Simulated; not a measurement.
# What LDA and CCSD(T) cost for C5H15FN2SeTi

C5H15FN2SeTi has 25 atoms, and is taken here as neutral and with spin multiplicity 1. A run at the CCSD(T)/def2-TZVPP level (570 basis functions) needed 87 s, on one NVIDIA H100 GPU and 11 threads of an AMD EPYC 7R13 (Zen 3). Every run below took under five minutes.

Neighbour distances include: Ti–Se 2.44 Å, C–Se 1.97 Å, Ti–F 1.78 Å, Ti–N 1.86 to 1.87 Å. Single points, computed with an electronic-structure code. Each one ran with one NVIDIA H100 GPU and 11 threads of an AMD EPYC 7R13 (Zen 3).

| Method | Basis | Energy (hartree) | Correlation energy (hartree) | HOMO–LUMO gap (eV) | Dipole (D) | Wall time | Notes |
| --- | --- | --- | --- | --- | --- | --- | --- |
| LDA | def2-TZVPP (570 functions) | −3651.41699 | – | 2.63 | – | 2.5 s |  |
| BLYP-D4 | def2-TZVPP (570 functions) | −3660.23382 | – | 2.67 | – | 2.5 s |  |
| B97M-V | def2-TZVPP (570 functions) | −3659.56927 | – | 3.09 | – | 3.6 s |  |
| r²SCAN-D4 | def2-TZVPP (570 functions) | −3660.01805 | – | 3.04 | 2.98 | 3.3 s | also forces |
| BHLYP-D4 | def2-TZVPP (570 functions) | −3659.99361 | – | 6.85 | – | 2.6 s |  |
| HSE06-D4 | def2-TZVPP (570 functions) | −3659.29750 | – | 4.00 | – | 3.1 s |  |
| PBE0-D4 | def2-TZVPP (570 functions) | −3659.32604 | – | 4.77 | – | 2.7 s |  |
| PBE-QIDH | def2-TZVPP (570 functions) | −3658.82295 | – | – | – | 4.4 s | 22 frozen orbitals |
| MP2 | def2-QZVPP (1088 functions) | −3657.77277 | −2.74032 | – | – | 11 s | 22 frozen orbitals |
| RPA@PBE | def2-TZVPP (570 functions) | −3658.42270 | −3.64544 | – | – | 5.5 s | 22 frozen orbitals |
| CCSD(T) | def2-TZVPP (570 functions) | −3657.40840 | −2.45715 | – | – | 87 s | 22 frozen orbitals |

No ratio to LDA/def2-TZVPP is drawn for the higher levels, because of different settings or a GPU on a shared host.

The CCSD(T)/def2-TZVPP run was launched with `dft run in.yaml --threads 11 --pin off --events-out ev --progress --plain --max-ram 166912MiB --backend cuda --devices 0, --max-vram 75GiB`.

Times are wall-clock times, each measured once on a host shared with other jobs, which makes it rough. The program was a development build of December 2026, and later builds may differ in speed. Unless noted, its times include a search for a lower state from other starts. Results belong to these settings; their convergence is not shown here.
